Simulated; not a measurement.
Timings for Sn3Si5: PBE, PBE0 and more

Sn3Si5 has 8 atoms, and is taken here with a charge of +1 and with spin multiplicity 2. A run at the PBE0-D4/def2-SVP level (168 basis functions) needed 11 s, on 4 threads of an Intel Xeon Platinum 8488C (Sapphire Rapids). Every run below took under a minute.

Neighbour distances: Sn–Sn 3.11 to 3.46 Å, Sn–Si 2.60 to 3.06 Å, Si–Si 2.32 to 2.61 Å. Single points, computed with an electronic-structure code. Settings: def2-SVP (168 functions); unrestricted; no search from other starts; core potential. Hardware for each run: 4 threads of an Intel Xeon Platinum 8488C (Sapphire Rapids).

Method   Energy (hartree)  Wall time  Notes
PBE-D4   −2089.07561       4.4 s      started from an earlier run
B97M-V   −2089.38880       19 s       started from an earlier run
PBE0-D4  −2089.19764       11 s

No ratio to PBE-D4 is drawn for B97M-V or PBE0-D4, because of different settings or a start from an earlier run.

The PBE0-D4 run was launched with:
    dft run in.yaml --threads 4 --pin off --events-out ev --progress --plain --max-ram 4787MiB

Times are wall-clock times, each measured once on a shared host, where other jobs can slow it. The program was a development build of December 2026, and later builds may differ in speed. Results belong to these settings; their convergence is not shown here.
